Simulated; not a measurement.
CH5GaS at 3 levels of theory: results, times and hardware

CH5GaS (SMILES C=[S+][GaH3-]) has 8 atoms, and is taken here as neutral and with spin multiplicity 1. A run at the CCSD(T)/def2-TZVP level (146 basis functions) finished in 48 s, on 2 threads of an Intel Xeon at 2.5 GHz (Skylake/Cascade Lake). Every run below took under a minute.

Neighbour distances: Ga–S 2.50 Å, C–S 1.61 Å, Ga–H 1.54 to 1.55 Å, C–H 1.08 to 1.09 Å. Single points, run with an electronic-structure code. Each one ran with 2 threads of an Intel Xeon at 2.5 GHz (Skylake/Cascade Lake).

Method     Basis                    Energy (hartree)  Wall time  Notes
r²SCAN-D4  def2-SVP (89 functions)  −2363.63528       7.2 s      no search from other starts
HF         STO-3G (37 functions)    −2334.30141       1.5 s

No cost ratio is given, since the runs differ in settings. A busy host probably lengthened the run of r²SCAN-D4/def2-SVP.

Another geometry was used too. Neighbour distances: Ga–S 2.54 Å, C–S 1.61 Å, Ga–H 1.58 Å, C–H 1.10 Å. Single point, computed with an electronic-structure code. Settings: def2-TZVP (146 functions). CCSD(T) (15 frozen orbitals) took 48 s on 2 threads of an Intel Xeon at 2.5 GHz (Skylake/Cascade Lake). Result: energy −2362.16529 hartree, correlation energy −0.63743 hartree.

The CCSD(T)/def2-TZVP run was launched with:
    dft run input.yaml --threads 2 --pin off --max-ram 4350MiB --events-out events.jsonl --progress --plain --runs-dir runs

Times are wall-clock times, each measured once on a host shared with other jobs, which makes it rough. The program was a development build of December 2026, and later builds may differ in speed. Unless noted, its times include a search for a lower state from other starts. Results belong to these settings; their convergence is not shown here.
